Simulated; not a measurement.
C2Ge3 at 7 levels of theory: results, times and hardware

C2Ge3 has 5 atoms, and is taken here as neutral and with spin multiplicity 5, which need not be its ground state. A run at the MP2/def2-TZVP level (206 basis functions) took 16 s, on 4 threads of an Intel Xeon at 2.7 GHz, building on an earlier run. Every run below took under a minute.

Neighbour distances: Ge–Ge 2.65 Å, Ge–C 1.89 to 2.17 Å, C–C 1.30 Å. Single points, computed with an electronic-structure code. Settings: def2-TZVP (206 functions); unrestricted; no search from other starts; started from an earlier run. Each run used 4 threads of an Intel Xeon at 2.7 GHz.

Method      Energy (hartree)  Correlation energy (hartree)  Wall time  Notes
PBE-D4      −6306.07713       –                             4.8 s
B97M-V      −6305.91396       –                             12 s
r²SCAN-D4   −6307.02190       –                             9.0 s
HF          −6301.72137       –                             16 s
PBE0-D4     −6306.21405       –                             12 s
r²SCANh-D4  −6306.98891       –                             13 s
MP2         −6302.63386       −0.91249                      16 s       29 frozen orbitals

No ratio to PBE-D4 is drawn for the higher levels, because of a start from an earlier run. ⟨S²⟩ of the unrestricted determinant reaches 6.18, against 6.00 for a pure spin state.

The MP2 run was launched with:
    dft run in.yaml --threads 4 --pin off --events-out ev --progress --plain --max-ram 8704MiB

Each time is the wall time of a single run on a host shared with other jobs, which makes it rough. The program was a development build of December 2026, and later builds may differ in speed. Results belong to these settings; their convergence is not shown here.
